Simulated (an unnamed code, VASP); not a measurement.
# How long does HSE06 take for ReC?

The system is a crystal of composition ReC. A run at the HSE06+SOC level (2 atoms, 5×5×4 k mesh) needed 78 s in the unnamed code, on 2 threads of an Intel Xeon at 2.5 GHz (Skylake/Cascade Lake).

Cell: 2 atoms, space group P-6m2, edges of 2.886, 2.886 and 2.824 Å, angles of 90°, 90° and 120°, 10.19 Å³ per atom. Single points with forces and stress, run with the unnamed code.

| Method | Basis | k mesh | Gap (eV) | Pressure (GPa) | Wall time | Hardware | Notes |
| --- | --- | --- | --- | --- | --- | --- | --- |
| PBE | PAW, 420 eV | 11×11×9 | none | −3.6 | 3.5 s | 2 threads, Intel Xeon at 2.7 GHz | no spin polarisation; also bands on a path |
| PBEsol | PAW, 420 eV | 11×11×9 | none | −13.1 | 2.3 s | 2 threads, Intel Xeon at 2.7 GHz | no spin polarisation; also bands on a path |
| r²SCAN | PAW, 500 eV | 11×11×9 | none | −8.5 | 6.9 s | 2 threads, Intel Xeon at 2.7 GHz | no spin polarisation; also bands on a path, fields on a grid and band characters |
| HSE06+SOC | fully relativistic PAW, 420 eV | 5×5×4 | none | −15.7 | 78 s | 2 threads, Intel Xeon at 2.5 GHz (Skylake/Cascade Lake) | noncollinear spin |
| PBE0+SOC | fully relativistic PAW, 420 eV | 5×5×4 | none | −15.6 | 2.1 min | 2 threads, Intel Xeon at 2.5 GHz (Skylake/Cascade Lake) | noncollinear spin; also fields on a grid |

No ratio to PBE is drawn for r²SCAN, HSE06+SOC or PBE0+SOC, since the runs differ in hardware or settings.

The starting cell is the same as above. Relaxations of cell and atoms, computed with the unnamed code. Settings: plane waves to 420 eV with PAW; no spin polarisation. Each run used 2 threads of an Intel Xeon at 2.5 GHz (Skylake/Cascade Lake).

| Method | k mesh | Relaxed volume (Å³/atom) | Gap (eV) | Wall time |
| --- | --- | --- | --- | --- |
| BLYP-D4 | 11×11×9 | 10.13 | none | 23 s |
| B3LYP | 6×6×5 | 10.18 | none | 2.4 min |

No ratio is drawn from the two times, since the runs differ in settings.

Starting cell: 2 atoms, space group P-6m2, edges of 2.823, 2.823 and 2.749 Å, angles of 90°, 90° and 120°, 9.49 Å³ per atom. Relaxation of cell and atoms, computed with VASP 6.6.1. Settings: plane waves to 660 eV with PAW (C, Re); a 12×12×8 k mesh; no spin polarisation. r²SCAN result: relaxed volume 10.05 Å³/atom, no gap.

The HSE06+SOC run was launched with `dft run input.yaml --threads 2 --pin off --max-ram 5632MiB --backend cpu --events-out ev --progress --plain --runs-dir out`.

Each time is the wall time of a single run on a shared host, where other jobs can slow it. The unnamed code was a development build of December 2026, and later builds may differ in speed. With spin, its times can include a search for a lower state. The 5×5×4 mesh is coarse, and a denser one would cost more. Results belong to these settings; their convergence is not shown here.
